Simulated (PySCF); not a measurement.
# What BLYP and PBE0 cost for CH9FGe2Si

CH9FGe2Si (SMILES C[SiH2][GeH2][GeH2][F]) has 14 atoms, and is taken here as neutral and with spin multiplicity 1. An NMR calculation at the PBE0/pcSseg-1 level (185 basis functions) needed 35 s in PySCF, on 1 thread of an Arm Neoverse V2. Every run below took under a minute.

Neighbour distances include: Ge–Ge 2.41 Å, Ge–Si 2.37 Å, Ge–F 1.79 Å, Si–C 1.89 Å. NMR calculations, run with PySCF 2.14.0 (with in-house routines). Settings: density fitting. Each one ran with 1 thread of an Arm Neoverse V2.
- BLYP (6-31G, 103 functions): 18 s; mean C shielding 198.8 ppm, mean H shielding 29.87 ppm, HOMO–LUMO gap 5.06 eV
- KT2 (pcSseg-0, 99 functions; also field gradients): 11 s; mean C shielding 202.2 ppm, mean H shielding 29.86 ppm, HOMO–LUMO gap 5.03 eV
- PBE0 (pcSseg-1, 185 functions; also field gradients and fields on a grid): 35 s; mean C shielding 194.2 ppm, mean H shielding 28.39 ppm, HOMO–LUMO gap 7.17 eV

No ratio to BLYP/6-31G is drawn for PBE0/pcSseg-1, since the runs differ in settings.

Each time is the wall time of a single run on a shared host, where other jobs can slow it. The results hold for the settings shown, and need not be converged.
